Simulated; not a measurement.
# Al36CN34: results and run times by method

The system is a supercell of composition Al36CN34. A run at the HSE06 level (71 atoms, 1×1×1 shifted k mesh) finished in 32 s, on 8 threads of an Intel Xeon 6975P-C (Granite Rapids), building on an earlier run. Every run below took under a minute.

Cell: 71 atoms, edges of 9.389, 9.389 and 10.035 Å, angles of 90°, 90° and 120°, 10.79 Å³ per atom. Single points with forces, computed with an electronic-structure code. Settings: no spin polarisation. Hardware for each run: 8 threads of an Intel Xeon 6975P-C (Granite Rapids).

| Method | Basis | k mesh | Gap (eV) | Largest force (eV/Å) | Wall time | Notes |
| --- | --- | --- | --- | --- | --- | --- |
| PBE | PAW (an earlier set), 420 eV | 2×2×2 shifted | 3.07 | 0.110 | 11 s | started from an earlier run; also populations and analysis of states |
| r²SCAN | PAW (an earlier set), 500 eV | 1×1×1 shifted | 3.48 | 0.222 | 5.0 s |  |
| HSE06 | PAW (an earlier set), 420 eV | 1×1×1 shifted | 4.03 | 0.276 | 32 s | started from an earlier run; also populations and analysis of states |

No ratio to PBE is drawn for r²SCAN or HSE06, since the runs differ in settings.

The HSE06 run was launched with `dft run input.yaml --threads 8 --pin off --max-ram 19783MiB --backend cpu --events-out ev --progress --plain --runs-dir out`.

Each time is the wall time of a single run on a shared host, where other jobs can slow it. The program was a development build of December 2026, and later builds may differ in speed. Gaps lie between the cell's highest filled and lowest empty level on the k mesh. The 1×1×1 mesh is coarse, and a denser one would cost more. Results belong to these settings; their convergence is not shown here.
